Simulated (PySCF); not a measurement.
# C5H7Cl at 2 levels of theory: results, times and hardware

C5H7Cl (SMILES ClC=C1CCC1) has 13 atoms, and is taken here as neutral and with spin multiplicity 1. An NMR calculation at the PBE0/pcSseg-1 level (144 basis functions) needed 14 s in PySCF, on 1 thread of an Arm Neoverse V1. Every run below took under five minutes.

Neighbour distances: C–Cl 1.73 Å, C–C 1.32 to 1.54 Å, C–H 1.08 to 1.09 Å. NMR calculations, computed with PySCF 2.14.0 (with in-house routines). Settings: density fitting.
- LC-ωPBE (Sadlej pVTZ, 215 functions): 61 s on 1 thread of an Intel Xeon Platinum 8488C (Sapphire Rapids); mean C shielding 132.7 ppm, mean H shielding 29.01 ppm, HOMO–LUMO gap 10.38 eV
- PBE0 (pcSseg-1, 144 functions): 14 s on 1 thread of an Arm Neoverse V1; mean C shielding 117.4 ppm, mean H shielding 28.65 ppm, HOMO–LUMO gap 6.88 eV

No ratio is drawn from the two times, since the runs differ in hardware and settings.

Times are wall-clock times, each measured once on a shared host, where other jobs can slow it. The results hold for the settings shown, and need not be converged.
